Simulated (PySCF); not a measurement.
# What B3LYP and PBE0 cost for C7H7NSi

C7H7NSi (SMILES C#Cc1cncc([SiH3])c1) has 16 atoms, and is taken here as neutral and with spin multiplicity 1. An NMR calculation at the PBE0/pcSseg-1 level (195 basis functions) took 48 s in PySCF, on 1 thread of an Arm Neoverse N1.

Neighbour distances include: Si–C 1.89 Å, C–N 1.32 Å, C–C 1.20 to 1.41 Å, Si–H 1.46 Å. NMR calculation, computed with PySCF 2.14.0 (with in-house routines). Settings: pcSseg-1 (195 functions); density fitting. PBE0 took 48 s on 1 thread of an Arm Neoverse N1. Result: mean C shielding 57.7 ppm, mean H shielding 25.58 ppm, HOMO–LUMO gap 5.87 eV.

Another geometry was used too. Neighbour distances include: Si–C 1.88 Å, C–N 1.32 to 1.33 Å, C–C 1.20 to 1.42 Å, Si–H 1.45 Å. NMR calculation, computed with PySCF 2.14.0 (with in-house routines). Settings: pcSseg-1 (195 functions); density fitting. B3LYP took 49 s on 1 thread of an Arm Neoverse N1. Result: mean C shielding 51.3 ppm, mean H shielding 25.79 ppm, HOMO–LUMO gap 5.49 eV.

Times are wall-clock times, each measured once on a shared host, where other jobs can slow it. Results belong to these settings; their convergence is not shown here.
